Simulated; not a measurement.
# The cost of calculations on CH4AlClZn

CH4AlClZn has 8 atoms, and is taken here as neutral and with spin multiplicity 1. A run at the r²SCAN-D4/def2-SVP level (101 basis functions) took 6.6 s, on 1 thread of an Intel Xeon at 2.5 GHz (Skylake/Cascade Lake). Every run below took under a minute.

Neighbour distances include: Zn–Cl 2.70 Å, Zn–Al 2.86 Å, Zn–C 2.05 Å, Al–Cl 2.07 Å. Single points, run with an electronic-structure code. Hardware for each run: 1 thread of an Intel Xeon at 2.5 GHz (Skylake/Cascade Lake).

| Method | Basis | Energy (hartree) | Wall time | Notes |
| --- | --- | --- | --- | --- |
| r²SCAN-D4 | def2-SVP (101 functions) | −2521.98147 | 6.6 s | no search from other starts |
| HF | STO-3G (45 functions) | −2490.57821 | 14 s |  |

No cost ratio is given, since the runs differ in settings.

The r²SCAN-D4/def2-SVP run was launched with `dft run input.yaml --threads 1 --pin off --max-ram 2610MiB --events-out events.jsonl --progress --plain --runs-dir runs`.

Each time is the wall time of a single run on a shared host, where other jobs can slow it. The times of the program are those of a development build of December 2026. Unless noted, its times include a search for a lower state from other starts. The results hold for the settings shown, and need not be converged.
